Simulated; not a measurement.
# How long does CCSD(T) take for C4H13NO?

C4H13NO has 19 atoms, and is taken here with a charge of +1 and with spin multiplicity 2. A run at the CCSD(T)/def2-SVP level (149 basis functions) finished in 2.2 min, on 4 threads of an Arm Neoverse V2, building on an earlier run. Every run below took under five minutes.

Neighbour distances: C–N 1.48 to 1.51 Å, O–H 0.96 Å, C–H 1.10 to 1.14 Å. No bond of normal length joins C4H12N and HO, which come within 1.73 Å. Single points, run with an electronic-structure code. Settings: unrestricted; no search from other starts. Each one ran with 4 threads of an Arm Neoverse V2.

| Method | Basis | Energy (hartree) | Correlation energy (hartree) | Wall time | Notes |
| --- | --- | --- | --- | --- | --- |
| PBE-D4 | def2-TZVP (264 functions) | −289.60740 | – | 20 s | started from an earlier run |
| HF | def2-TZVP (264 functions) | −288.14040 | – | 31 s | started from an earlier run |
| PBE0-D4 | def2-TZVP (264 functions) | −289.64216 | – | 52 s |  |
| CCSD(T) | def2-SVP (149 functions) | −288.85127 | −1.03177 | 2.2 min | 6 frozen orbitals; started from an earlier run |

No ratio to PBE-D4/def2-TZVP is drawn for PBE0-D4/def2-TZVP or CCSD(T)/def2-SVP, since the runs differ in settings.

The CCSD(T)/def2-SVP run was launched with `dft run in.yaml --threads 4 --pin off --events-out ev --progress --plain --max-ram 4787MiB`.

Each time is the wall time of a single run on a host shared with other jobs, which makes it rough. The program was a development build of December 2026, and later builds may differ in speed. Results belong to these settings; their convergence is not shown here.
